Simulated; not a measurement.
The cost of calculations on C6H12CuN2O4

C6H12CuN2O4 has 25 atoms, and is taken here with a charge of −1 and with spin multiplicity 1. A run at the PBE0-D4/def2-TZVP level (489 basis functions) needed 3.3 s, on one NVIDIA H100 GPU and 2 threads of an AMD EPYC 7R13 (Zen 3), building on an earlier run. Every run below took under ten seconds.

Neighbour distances include: Cu–N 1.90 Å, C–O 1.25 to 1.26 Å, C–C 1.43 Å, N–H 1.03 to 1.06 Å. No bond of normal length joins CuN2H6, C3H3O2 and C3H3O2, which come within 1.73 Å. Single points, run with an electronic-structure code. Settings: def2-TZVP (489 functions); no search from other starts; density fitting; started from an earlier run. Each one ran with one NVIDIA H100 GPU and 2 threads of an AMD EPYC 7R13 (Zen 3).

Method   Energy (hartree)  HOMO–LUMO gap (eV)  Wall time
PBE-D4   −2286.22606       3.12                2.4 s
PBE0-D4  −2286.21086       5.16                3.3 s

No ratio is drawn from the two times, because of a start from an earlier run.

The PBE0-D4 run was launched with:
    dft run in.yaml --threads 2 --pin off --events-out ev --progress --plain --max-ram 22528MiB --backend cuda --devices 0, --max-vram 18GiB

Each time is the wall time of a single run on a shared host, where other jobs can slow it. Other jobs may have used the GPU too. The times of the program are those of a development build of December 2026. Results belong to these settings; their convergence is not shown here.
